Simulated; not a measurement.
C6H2I2OS: results and run times by method

C6H2I2OS (SMILES O=C1C(I)=CC=C1C(=S)I) has 12 atoms, and is taken here as neutral and with spin multiplicity 1. A run at the r²SCAN-D4/def2-SVP level (178 basis functions) took 2.3 s, on 8 threads of an Intel Xeon Platinum 8375C (Ice Lake). Every run below took under ten seconds.

Neighbour distances include: C–I 2.07 to 2.17 Å, C–S 1.62 Å, C–O 1.19 Å, C–C 1.35 to 1.52 Å. Single points, computed with an electronic-structure code. Hardware for each run: 8 threads of an Intel Xeon Platinum 8375C (Ice Lake).

Method     Basis                     Energy (hartree)  HOMO–LUMO gap (eV)  Wall time  Notes
r²SCAN-D4  def2-SVP (178 functions)  −1298.28391       0.59                2.3 s      no search from other starts; core potential
HF         STO-3G (100 functions)    −14393.88637      –                   2.5 s

No ratio is drawn from the two times, since the runs differ in settings.

The r²SCAN-D4/def2-SVP run was launched with:
    dft run input.yaml --threads 8 --pin off --max-ram 13920MiB --events-out events.jsonl --progress --plain --runs-dir runs

Times are wall-clock times, each measured once on a shared host, where other jobs can slow it. The program was a development build of December 2026, and later builds may differ in speed. Unless noted, its times include a search for a lower state from other starts. Results belong to these settings; their convergence is not shown here.
